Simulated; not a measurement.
# Timings for CH4O3SW: r²SCAN and revPBE0

CH4O3SW (SMILES C[O][W](=[O])([OH])=[S]) has 10 atoms, and is taken here as neutral and with spin multiplicity 3, which need not be its ground state. A run at the revPBE0/def2-SVP level (126 basis functions) took 16 s, on 4 threads of an Arm Neoverse V1. Every run below took under a minute.

Neighbour distances include: W–S 2.14 Å, W–O 1.70 to 1.88 Å, C–O 1.41 Å, O–H 0.96 Å. Single point with forces, computed with an electronic-structure code. Settings: def2-SVP (126 functions); unrestricted; core potential. revPBE0 took 16 s on 4 threads of an Arm Neoverse V1. Result: energy −731.00262 hartree, dipole 1.96 D.

Another geometry was used too. Neighbour distances include: W–S 2.46 Å, W–O 1.70 to 1.82 Å, C–O 1.40 Å, O–H 0.96 Å. Single point, run with an electronic-structure code. Settings: def2-SVP (126 functions); unrestricted; no search from other starts; core potential. r²SCAN-D4 took 8.1 s on 2 threads of an Arm Neoverse V1. Result: energy −731.09438 hartree.

The revPBE0 run was launched with `dft run in.yaml --threads 4 --pin off --events-out ev --progress --plain --max-ram 11315MiB`.

Times are wall-clock times, each measured once on a shared host, where other jobs can slow it. The times of the program are those of a development build of December 2026. Unless noted, its times include a search for a lower state from other starts. Results belong to these settings; their convergence is not shown here.
